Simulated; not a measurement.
# The cost of calculations on C5H4BF3N

C5H4BF3N has 14 atoms, and is taken here as neutral and with spin multiplicity 2. A run at the B2PLYP/def2-TZVPPD level finished in 2.1 min, on 8 threads of an Intel Xeon at 2.5 GHz (Skylake/Cascade Lake). Every run below took under five minutes.

Neighbour distances: B–F 1.32 Å, C–N 1.33 to 1.34 Å, C–C 1.36 to 1.39 Å, C–H 1.08 to 1.09 Å. No bond of normal length joins BF3 and C5H4N, which come within 2.47 Å. Single points, run with an electronic-structure code. Settings: def2-TZVPPD; unrestricted. Each run used 8 threads of an Intel Xeon at 2.5 GHz (Skylake/Cascade Lake).

| Method | Energy (hartree) | Wall time | Notes |
| --- | --- | --- | --- |
| LDA | −568.02453 | 28 s |  |
| PBE-D4 | −571.78376 | 22 s |  |
| r²SCAN-D4 | −572.13320 | 44 s |  |
| B3LYP-D4 | −572.43028 | 40 s |  |
| PBE0-D4 | −571.79747 | 62 s |  |
| ωB97M-V | −572.23180 | 95 s |  |
| B2PLYP | −572.01669 | 2.1 min | 10 frozen orbitals |

No ratio to PBE-D4 is drawn for the higher levels, because of searches for a lower state.

The B2PLYP run was launched with `dft run input.yaml --threads 8 --pin off --max-ram 22528MiB --backend cpu --events-out ev --progress --plain --runs-dir out`.

Each time is the wall time of a single run on a host shared with other jobs, which makes it rough. The times of the program are those of a development build of December 2026. Unless noted, its times include a search for a lower state from other starts. The results hold for the settings shown, and need not be converged.
